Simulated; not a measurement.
# The cost of calculations on C8H12Br2FeN4

C8H12Br2FeN4 has 27 atoms, and is taken here as neutral and with spin multiplicity 5, which need not be its ground state. A run at the PBE0-D4/def2-TZVP level (585 basis functions) needed 1.7 min, on 8 threads of an Intel Xeon 6975P-C (Granite Rapids). Every run below took under five minutes.

Neighbour distances include: Fe–Br 2.37 Å, Fe–N 2.14 to 2.24 Å, C–N 1.17 Å, C–C 1.45 Å. Single points, run with an electronic-structure code. Settings: def2-TZVP (585 functions); unrestricted; no search from other starts; density fitting. Each run used 8 threads of an Intel Xeon 6975P-C (Granite Rapids).
- PBE-D4 (started from an earlier run): 15 s; energy −6941.76160 hartree
- r²SCAN-D4 (started from an earlier run): 55 s; energy −6943.07102 hartree
- PBE0-D4: 1.7 min; energy −6941.97080 hartree

No ratio to PBE-D4 is drawn for r²SCAN-D4 or PBE0-D4, because of different settings or a start from an earlier run.

The PBE0-D4 run was launched with `dft run in.yaml --threads 8 --pin off --events-out ev --progress --plain --max-ram 19148MiB`.

Times are wall-clock times, each measured once on a host shared with other jobs, which makes it rough. The program was a development build of December 2026, and later builds may differ in speed. Results belong to these settings; their convergence is not shown here.
